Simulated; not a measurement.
B2NH4F: results and run times by method

B2NH4F (SMILES NBBF) has 8 atoms, and is taken here as neutral and with spin multiplicity 1. A run at the CCSD(T)/def2-TZVPP level (180 basis functions) needed 29 s, on 2 threads of an Intel Xeon Platinum 8488C (Sapphire Rapids). Every run below took under a minute.

Neighbour distances include: B–F 1.33 Å, B–N 1.39 Å, B–B 1.71 Å, N–H 1.01 Å. Single points, computed with an electronic-structure code. Each run used 2 threads of an Intel Xeon Platinum 8488C (Sapphire Rapids).

Method     Basis                       Energy (hartree)  Correlation energy (hartree)  HOMO–LUMO gap (eV)  Dipole (D)  Wall time  Notes
LDA        def2-TZVPP (180 functions)  −205.17549        –                             3.37                –           0.75 s
revPBE-D4  def2-TZVPP (180 functions)  −206.79732        –                             3.63                –           1.1 s
B97M-V     def2-TZVPP (180 functions)  −206.82842        –                             4.12                –           4.2 s
r²SCAN-D4  def2-TZVPP (180 functions)  −206.74385        –                             4.10                2.92        2.4 s      also forces
HSE06-D4   def2-TZVPP (180 functions)  −206.61079        –                             5.17                –           1.7 s
LC-ωPBE    def2-TZVPP (180 functions)  −206.72238        –                             11.12               –           1.4 s
PBE0-D4    def2-TZVPP (180 functions)  −206.62178        –                             5.96                –           1.5 s
B2PLYP     def2-TZVPP (180 functions)  −206.70682        –                             –                   –           2.8 s      4 frozen orbitals
MP2        def2-QZVPP (348 functions)  −206.46824        −0.71126                      –                   –           13 s       4 frozen orbitals
RPA@PBE    def2-TZVPP (180 functions)  −206.78279        −1.07736                      –                   –           3.8 s      4 frozen orbitals
CCSD(T)    def2-TZVPP (180 functions)  −206.45923        −0.71193                      –                   –           29 s       4 frozen orbitals

With matching settings and hardware, B2PLYP/def2-TZVPP took about 2.6 times as long as revPBE-D4/def2-TZVPP, RPA@PBE/def2-TZVPP about 3.4 times and CCSD(T)/def2-TZVPP about 26 times. No ratio to revPBE-D4/def2-TZVPP is drawn for r²SCAN-D4/def2-TZVPP or MP2/def2-QZVPP, since the runs differ in settings.

The CCSD(T)/def2-TZVPP run was launched with:
    dft run in.yaml --threads 2 --pin off --events-out ev --progress --plain --max-ram 4352MiB

Times are wall-clock times, each measured once on a shared host, where other jobs can slow it. The program was a development build of December 2026, and later builds may differ in speed. Unless noted, its times include a search for a lower state from other starts. The results hold for the settings shown, and need not be converged.
